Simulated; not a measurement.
# What HF and r²SCAN cost for C3H10AlNO

C3H10AlNO has 16 atoms, and is taken here as neutral and with spin multiplicity 1. A run at the r²SCAN-D4/def2-SVP level (138 basis functions) took 2.4 s, on 2 threads of an Intel Xeon Platinum 8375C (Ice Lake). Every run below took under ten seconds.

Neighbour distances include: Al–O 1.85 Å, Al–N 2.08 Å, Al–C 1.99 to 2.00 Å, C–O 1.40 to 1.48 Å. Single points, run with an electronic-structure code. Hardware for each run: 2 threads of an Intel Xeon Platinum 8375C (Ice Lake).

| Method | Basis | Energy (hartree) | HOMO–LUMO gap (eV) | Wall time | Notes |
| --- | --- | --- | --- | --- | --- |
| r²SCAN-D4 | def2-SVP (138 functions) | −492.25428 | 5.76 | 2.4 s | no search from other starts |
| HF | STO-3G (44 functions) | −484.61777 | – | 0.28 s |  |

No cost ratio is given, since the runs differ in settings.

The r²SCAN-D4/def2-SVP run was launched with `dft run input.yaml --threads 2 --pin off --max-ram 5220MiB --events-out events.jsonl --progress --plain --runs-dir runs`.

Times are wall-clock times, each measured once on a host shared with other jobs, which makes it rough. The program was a development build of December 2026, and later builds may differ in speed. Unless noted, its times include a search for a lower state from other starts. Results belong to these settings; their convergence is not shown here.
